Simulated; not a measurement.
ScH3 at 2 levels of theory: results, times and hardware

The system is a crystal of composition ScH3. A relaxation of cell and atoms at the r²SCAN level (4 atoms, 18×18×18 k mesh) needed 2.2 min, on 1 thread of an Intel Xeon Platinum 8259CL (Cascade Lake). Every run below took under five minutes.

Starting cell: 4 atoms, space group I4/mmm, edges of 3.389 Å, angles of 121.3°, 121.3° and 87.7°, 6.74 Å³ per atom. Relaxations of cell and atoms, run with an electronic-structure code. Further output: fields on a grid. Settings: no spin polarisation.

Method  Basis        k mesh    Relaxed volume (Å³/atom)  Gap (eV)  Wall time  Hardware
PBE     PAW, 420 eV  20×20×20  6.74                      none      1.7 min    1 thread, AMD EPYC 7R43 (Zen 3)
r²SCAN  PAW, 500 eV  18×18×18  6.69                      none      2.2 min    1 thread, Intel Xeon Platinum 8259CL (Cascade Lake)

No ratio is drawn from the two times, since the runs differ in hardware and settings.

The r²SCAN run was launched with:
    dft run input.yaml --threads 1 --pin off --max-ram 2560MiB --backend cpu --events-out ev --progress --plain --runs-dir out

Times are wall-clock times, each measured once on a shared host, where other jobs can slow it. The program was a development build of December 2026, and later builds may differ in speed. Results belong to these settings; their convergence is not shown here.
